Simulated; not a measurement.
# Timings for C2H2FNO: LDA, CCSD(T) and more

C2H2FNO has 7 atoms, and is taken here as neutral and with spin multiplicity 1. A run at the CCSD(T)/def2-TZVPP level (183 basis functions) finished in 58 s, on 2 threads of an Arm Neoverse V2. Every run below took under a minute.

Neighbour distances include: C–F 1.33 Å, C–O 1.30 Å, C–N 1.25 Å, C–C 1.50 Å. Single points, run with an electronic-structure code. Each one ran with 2 threads of an Arm Neoverse V2.

| Method | Basis | Energy (hartree) | Correlation energy (hartree) | HOMO–LUMO gap (eV) | Dipole (D) | Wall time | Notes |
| --- | --- | --- | --- | --- | --- | --- | --- |
| LDA | def2-TZVPP (183 functions) | −304.94142 | – | 1.55 | – | 0.90 s |  |
| BLYP-D4 | def2-TZVPP (183 functions) | −307.21038 | – | 1.80 | – | 1.4 s |  |
| B97M-V | def2-TZVPP (183 functions) | −307.18548 | – | 2.48 | – | 6.0 s |  |
| r²SCAN-D4 | def2-TZVPP (183 functions) | −307.09842 | – | 2.17 | 3.19 | 3.3 s | also forces |
| HSE06-D4 | def2-TZVPP (183 functions) | −306.90914 | – | 3.50 | – | 2.1 s |  |
| PBE0-D4 | def2-TZVPP (183 functions) | −306.92316 | – | 4.31 | – | 1.9 s |  |
| r²SCAN0-D4 | def2-TZVPP (183 functions) | −307.05078 | – | 4.60 | – | 3.6 s |  |
| PBE-QIDH | def2-TZVPP (183 functions) | −306.86968 | – | – | – | 4.2 s | 5 frozen orbitals |
| MP2 | def2-QZVPP (345 functions) | −306.73291 | −1.04509 | – | – | 14 s | 5 frozen orbitals |
| RPA@PBE | def2-TZVPP (183 functions) | −307.11316 | −1.50119 | – | – | 4.5 s | 5 frozen orbitals |
| CCSD(T) | def2-TZVPP (183 functions) | −306.70212 | −1.02771 | – | – | 58 s | 5 frozen orbitals |

With matching settings and hardware, PBE-QIDH/def2-TZVPP took about 3.0 times as long as BLYP-D4/def2-TZVPP, RPA@PBE/def2-TZVPP about 3.2 times and CCSD(T)/def2-TZVPP about 41 times. No ratio to BLYP-D4/def2-TZVPP is drawn for r²SCAN-D4/def2-TZVPP or MP2/def2-QZVPP, since the runs differ in settings.

The CCSD(T)/def2-TZVPP run was launched with `dft run in.yaml --threads 2 --pin off --events-out ev --progress --plain --max-ram 4352MiB`.

Times are wall-clock times, each measured once on a host shared with other jobs, which makes it rough. The times of the program are those of a development build of December 2026. Unless noted, its times include a search for a lower state from other starts. The results hold for the settings shown, and need not be converged.
